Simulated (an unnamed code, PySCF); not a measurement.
# What r²SCAN cost for C3H9AlF3N

C3H9AlF3N has 17 atoms, and is taken here as neutral and with spin multiplicity 1.

Neighbour distances include: Al–F 2.13 Å, Al–N 2.04 Å, Al–C 2.07 Å, C–F 1.33 to 1.39 Å. Single points, run with the unnamed code. Each run used 4 threads of an Arm Neoverse V1.

| Method | Basis | Energy (hartree) | Wall time | Notes |
| --- | --- | --- | --- | --- |
| r²SCAN-D4 | def2-SVP (161 functions) | −715.78726 | 2.6 s | no search from other starts |
| HF | STO-3G (53 functions) | −704.37375 | 0.24 s |  |

No cost ratio is given, since the runs differ in settings.

Another geometry was used too. Neighbour distances include: Al–F 2.14 Å, Al–N 2.04 Å, Al–C 2.08 Å, C–F 1.34 to 1.39 Å. NMR calculation with field gradients and fields on a grid, computed with PySCF 2.14.0 (with in-house routines). Settings: pcSseg-1 (188 functions); density fitting; PBE0. Result: mean C shielding 125.1 ppm, mean H shielding 29.51 ppm, HOMO–LUMO gap 7.28 eV.

The r²SCAN-D4/def2-SVP run was launched with `dft run input.yaml --threads 4 --pin off --max-ram 7830MiB --events-out events.jsonl --progress --plain --runs-dir runs`.

Each time is the wall time of a single run on a host shared with other jobs, which makes it rough. The unnamed code was a development build of December 2026, and later builds may differ in speed. Unless noted, its times include a search for a lower state from other starts. The results hold for the settings shown, and need not be converged.
